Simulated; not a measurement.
# What r²SCAN and CCSD(T) cost for C6H6O

C6H6O (SMILES C=CCC#CC=O) has 13 atoms, and is taken here as neutral and with spin multiplicity 1. A run at the CCSD(T)/def2-SVP level (128 basis functions) needed 33 s, on 2 threads of an Arm Neoverse V2. Every run below took under a minute.

Neighbour distances: C–O 1.21 Å, C–C 1.22 to 1.51 Å, C–H 1.09 to 1.12 Å. Single points, computed with an electronic-structure code. Each one ran with 2 threads of an Arm Neoverse V2.

| Method | Basis | Energy (hartree) | Correlation energy (hartree) | Wall time | Notes |
| --- | --- | --- | --- | --- | --- |
| MP2 | def2-TZVPP (301 functions) | −306.74940 | −1.17046 | 12 s | 7 frozen orbitals |
| CCSD(T) | def2-SVP (128 functions) | −306.27871 | −1.04703 | 33 s | 7 frozen orbitals |

No ratio is drawn from the two times, since the runs differ in settings.

Another geometry was used too. Neighbour distances: C–O 1.20 Å, C–C 1.21 to 1.50 Å, C–H 1.08 to 1.11 Å. Single point, computed with an electronic-structure code. Settings: def2-SVP (128 functions); no search from other starts. r²SCAN-D4 took 2.5 s on 2 threads of an Arm Neoverse V2. Result: energy −306.95111 hartree, HOMO–LUMO gap 3.78 eV.

The CCSD(T)/def2-SVP run was launched with `dft run input.yaml --threads 2 --pin off --max-ram 5220MiB --events-out events.jsonl --progress --plain --runs-dir runs`.

Each time is the wall time of a single run on a host shared with other jobs, which makes it rough. The program was a development build of December 2026, and later builds may differ in speed. Unless noted, its times include a search for a lower state from other starts. The results hold for the settings shown, and need not be converged.
